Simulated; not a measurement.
# Timings for Si2NHClF: r²SCAN, MP2 and more

Si2NHClF (SMILES F[SiH](Cl)N=[Si]) has 6 atoms, and is taken here as neutral and with spin multiplicity 1. A run at the MP2/def2-TZVPP level (202 basis functions) finished in 8.4 s, on 1 thread of an Intel Xeon 6975P-C (Granite Rapids). Every run below took under a minute.

Neighbour distances: Si–Cl 2.07 Å, Si–F 1.62 Å, Si–N 1.58 to 1.70 Å, Si–H 1.48 Å. Single points, run with an electronic-structure code. Each one ran with 1 thread of an Intel Xeon 6975P-C (Granite Rapids).

| Method | Basis | Energy (hartree) | Correlation energy (hartree) | HOMO–LUMO gap (eV) | Dipole (D) | Wall time | Notes |
| --- | --- | --- | --- | --- | --- | --- | --- |
| PBE0 | def2-TZVPD (218 functions) | −1194.07398 | – | 6.40 | 3.60 | 14 s | also forces |
| MP2 | def2-TZVPP (202 functions) | −1192.93467 | −0.84204 | – | – | 8.4 s | 17 frozen orbitals |
| CCSD(T) | def2-SVP (87 functions) | −1192.21779 | −0.69375 | – | – | 5.1 s | 17 frozen orbitals |

No ratio to PBE0/def2-TZVPD is drawn for MP2/def2-TZVPP or CCSD(T)/def2-SVP, since the runs differ in settings.

Another geometry was used too. Neighbour distances: Si–Cl 2.02 Å, Si–F 1.61 Å, Si–N 1.61 to 1.69 Å, Si–H 1.45 Å. Single point, run with an electronic-structure code. Settings: def2-SVP (87 functions); no search from other starts. r²SCAN-D4 took 1.2 s on 1 thread of an Intel Xeon 6975P-C (Granite Rapids). Result: energy −1193.91294 hartree, HOMO–LUMO gap 4.76 eV.

The MP2/def2-TZVPP run was launched with `dft run input.yaml --threads 1 --pin off --max-ram 2610MiB --events-out events.jsonl --progress --plain --runs-dir runs`.

Each time is the wall time of a single run on a host shared with other jobs, which makes it rough. The program was a development build of December 2026, and later builds may differ in speed. Unless noted, its times include a search for a lower state from other starts. The results hold for the settings shown, and need not be converged.
